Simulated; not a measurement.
# What PBE and PBE0 cost for InNH2Cl2

InNH2Cl2 has 6 atoms, and is taken here with a charge of −1 and with spin multiplicity 2. A run at the PBE0-D4/def2-TZVPD level (203 basis functions) took 6.0 s, on 4 threads of an Arm Neoverse V2, building on an earlier run. Every run below took under ten seconds.

Neighbour distances: In–Cl 2.33 Å, In–N 2.01 Å, N–H 1.02 Å. Single points, computed with an electronic-structure code. Settings: def2-TZVPD (203 functions); unrestricted; no search from other starts; core potential; started from an earlier run. Each run used 4 threads of an Arm Neoverse V2.
- PBE-D4: 3.1 s; energy −1166.25788 hartree
- r²SCAN-D4: 8.5 s; energy −1166.67107 hartree
- PBE0-D4: 6.0 s; energy −1166.32699 hartree

No ratio to PBE-D4 is drawn for r²SCAN-D4 or PBE0-D4, because of a start from an earlier run. The highest filled level lies above zero in at least one run, where the extra charge is then held only by the finite basis.

The PBE0-D4 run was launched with `dft run in.yaml --threads 4 --pin off --events-out ev --progress --plain --max-ram 3916MiB`.

Times are wall-clock times, each measured once on a shared host, where other jobs can slow it. The times of the program are those of a development build of December 2026. The results hold for the settings shown, and need not be converged.
